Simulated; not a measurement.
# C3H5NO: results and run times by method

C3H5NO has 10 atoms, and is taken here with a charge of +1 and with spin multiplicity 2. A run at the MP2/def2-mTZVP level (115 basis functions) needed 6.5 s, on 2 threads of an Arm Neoverse V2.

Neighbour distances include: C–O 1.38 to 1.43 Å, C–N 1.41 to 1.46 Å, C–C 1.32 Å, N–H 1.01 Å. Single points, run with an electronic-structure code. Settings: unrestricted. Each run used 2 threads of an Arm Neoverse V2.
- B2GP-PLYP (def2-TZVPP, 225 functions; 5 frozen orbitals; no search from other starts): 22 s; energy −246.78550 hartree
- MP2 (def2-mTZVP, 115 functions; no frozen orbitals; also forces): 6.5 s; energy −246.37292 hartree, correlation energy −0.81341 hartree

No ratio is drawn from the two times, since the runs differ in settings.

The MP2/def2-mTZVP run was launched with `dft run in.yaml --threads 2 --pin off --events-out ev --progress --plain --max-ram 4352MiB`.

Times are wall-clock times, each measured once on a host shared with other jobs, which makes it rough. The times of the program are those of a development build of December 2026. Unless noted, its times include a search for a lower state from other starts. Results belong to these settings; their convergence is not shown here.
